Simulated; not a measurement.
# KIn32P32 at 2 levels of theory: results, times and hardware

The system is a supercell of composition KIn32P32 with a charge of +1 per cell. A run at the HSE06 level (65 atoms, 1×1×1 shifted k mesh) finished in 53 s, on one NVIDIA H100 GPU and 4 threads of an AMD EPYC 7R13 (Zen 3). Every run below took under a minute.

Cell: 65 atoms, edges of 11.756 Å, angles of 90°, 25.00 Å³ per atom. Single point with forces, populations and analysis of states, run with an electronic-structure code. Settings: plane waves to 420 eV with PAW; a 1×1×1 shifted k mesh; no spin polarisation; symmetry off. HSE06 took 53 s on one NVIDIA H100 GPU and 4 threads of an AMD EPYC 7R13 (Zen 3). Result: gap 2.43 eV, largest force 0.068 eV/Å.

Starting cell: 65 atoms, edges of 11.756 Å, angles of 90°, 25.00 Å³ per atom. Its atoms' positions may differ from those above. Relaxation of the atoms, computed with an electronic-structure code. Further output: populations. Settings: plane waves to 420 eV with PAW; a 1×1×1 shifted k mesh; no spin polarisation; symmetry off. PBEsol took 5.9 s on one NVIDIA GB200 GPU and 8 threads of an Arm Neoverse V2. Result: gap 1.59 eV.

The HSE06 run was launched with `dft run in.yaml --threads 4 --pin off --max-ram 38950MiB --runs-dir r --events-out ev --progress --plain --backend cuda --devices 0, --max-vram 37GiB`.

Each time is the wall time of a single run on a shared host, where other jobs can slow it. Other jobs may have used the GPU too. The times of the program are those of a development build of December 2026. Gaps lie between the cell's highest filled and lowest empty level on the k mesh. Results belong to these settings; their convergence is not shown here.
